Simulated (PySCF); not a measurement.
# Timings for C5H10O2: mPW1PW91 and PBE0

C5H10O2 (SMILES C=CC(OC)OC) has 17 atoms, and is taken here as neutral and with spin multiplicity 1. An NMR calculation at the PBE0/pcSseg-1 level (169 basis functions) finished in 17 s in PySCF, on 1 thread of an AMD EPYC 9R45 (Zen 5). Every run below took under a minute.

Neighbour distances: C–O 1.39 to 1.42 Å, C–C 1.32 to 1.51 Å, C–H 1.08 to 1.11 Å. NMR calculations with field gradients, run with PySCF 2.14.0 (with in-house routines). Settings: density fitting. Each one ran with 1 thread of an AMD EPYC 9R45 (Zen 5).

| Method | Basis | Mean C shielding (ppm) | Mean H shielding (ppm) | HOMO–LUMO gap (eV) | Wall time | Notes |
| --- | --- | --- | --- | --- | --- | --- |
| PBE0 | pcSseg-1 (169 functions) | 88.0 | 27.50 | 7.63 | 17 s | also fields on a grid |
| mPW1PW91 | pcseg-1 (148 functions) | 97.5 | 27.68 | 7.67 | 11 s |  |

No ratio is drawn from the two times, since the runs differ in settings.

Each time is the wall time of a single run on a host shared with other jobs, which makes it rough. The results hold for the settings shown, and need not be converged.
